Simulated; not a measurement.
# The cost of calculations on C5H2FN3

C5H2FN3 (SMILES N#Cc1nccnc1F) has 11 atoms, and is taken here as neutral and with spin multiplicity 1. A run at the CCSD(T)/def2-SVP level (136 basis functions) finished in 29 s, on 4 threads of an Arm Neoverse V1. Every run below took under a minute.

Neighbour distances: C–F 1.33 Å, C–N 1.17 to 1.34 Å, C–C 1.41 to 1.44 Å, C–H 1.10 Å. Single points, computed with an electronic-structure code. Each run used 4 threads of an Arm Neoverse V1.

| Method | Basis | Energy (hartree) | Correlation energy (hartree) | Wall time | Notes |
| --- | --- | --- | --- | --- | --- |
| MP2 | def2-TZVPP (307 functions) | −455.00932 | −1.58549 | 8.7 s | 9 frozen orbitals |
| CCSD(T) | def2-SVP (136 functions) | −454.26005 | −1.36268 | 29 s | 9 frozen orbitals |

No ratio is drawn from the two times, since the runs differ in settings.

Another geometry was used too. Neighbour distances: C–F 1.33 Å, C–N 1.14 to 1.33 Å, C–C 1.39 to 1.42 Å, C–H 1.08 Å. Single point, run with an electronic-structure code. Settings: def2-SVP (136 functions); no search from other starts. r²SCAN-D4 took 1.8 s on 4 threads of an Arm Neoverse V1. Result: energy −455.21498 hartree.

The CCSD(T)/def2-SVP run was launched with `dft run input.yaml --threads 4 --pin off --max-ram 7830MiB --events-out events.jsonl --progress --plain --runs-dir runs`.

Each time is the wall time of a single run on a shared host, where other jobs can slow it. The program was a development build of December 2026, and later builds may differ in speed. Unless noted, its times include a search for a lower state from other starts. Results belong to these settings; their convergence is not shown here.
